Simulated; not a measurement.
# What PBE and PBE0 cost for BSi2H2

BSi2H2 (SMILES B#[Si][SiH2]) has 5 atoms, and is taken here as neutral and with spin multiplicity 2. A geometry optimisation at the PBE0-D4/def2-TZVP level (117 basis functions) finished in 2.3 min, on 2 threads of an Arm Neoverse V2. Every run below took under five minutes.

Neighbour distances at the start: Si–Si 2.21 Å, B–Si 1.81 Å, Si–H 1.49 Å. Geometry optimisation, computed with an electronic-structure code. Settings: def2-TZVP (117 functions); unrestricted. PBE0-D4 took 2.3 min on 2 threads of an Arm Neoverse V2. Result: energy −604.62628 hartree, dipole 1.27 D.

Neighbour distances at the start: Si–Si 1.86 Å, B–Si 1.86 Å, Si–H 1.49 Å. Geometry optimisation, run with an electronic-structure code. Settings: def2-SVP (60 functions); unrestricted. PBE-D4 took 28 s on 2 threads of an Arm Neoverse V2. Result: energy −604.34682 hartree, dipole 1.23 D.

The PBE0-D4/def2-TZVP run was launched with `dft run in.yaml --threads 2 --pin off --events-out ev --progress --plain --max-ram 4352MiB`.

Each time is the wall time of a single run on a host shared with other jobs, which makes it rough. The program was a development build of December 2026, and later builds may differ in speed. Unless noted, its times include a search for a lower state from other starts. The results hold for the settings shown, and need not be converged.
